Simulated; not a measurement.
# How long does CCSD(T) take for C3Si6?

C3Si6 has 9 atoms, and is taken here with a charge of +1 and with spin multiplicity 2. A run at the CCSD(T)/def2-SVP level (150 basis functions) finished in 1.8 min, on 4 threads of an Arm Neoverse V1, building on an earlier run. Every run below took under five minutes.

Neighbour distances: Si–Si 2.49 to 2.54 Å, Si–C 1.83 to 2.31 Å, C–C 1.49 to 1.60 Å. Single points, computed with an electronic-structure code. Settings: unrestricted; no search from other starts. Each one ran with 4 threads of an Arm Neoverse V1.

| Method | Basis | Energy (hartree) | Correlation energy (hartree) | Wall time | Notes |
| --- | --- | --- | --- | --- | --- |
| PBE-D4 | def2-TZVP (315 functions) | −1849.92816 | – | 18 s | started from an earlier run |
| PBE0-D4 | def2-TZVP (315 functions) | −1850.05177 | – | 61 s |  |
| CCSD(T) | def2-SVP (150 functions) | −1847.00450 | −1.01879 | 1.8 min | 33 frozen orbitals; started from an earlier run |

No ratio to PBE-D4/def2-TZVP is drawn for PBE0-D4/def2-TZVP or CCSD(T)/def2-SVP, since the runs differ in settings. ⟨S²⟩ of the unrestricted determinant reaches 1.12, against 0.75 for a pure spin state. The T1 diagnostic reaches 0.050, so coupled cluster is less dependable here than usual.

The CCSD(T)/def2-SVP run was launched with `dft run in.yaml --threads 4 --pin off --events-out ev --progress --plain --max-ram 4787MiB`.

Times are wall-clock times, each measured once on a shared host, where other jobs can slow it. The program was a development build of December 2026, and later builds may differ in speed. Results belong to these settings; their convergence is not shown here.
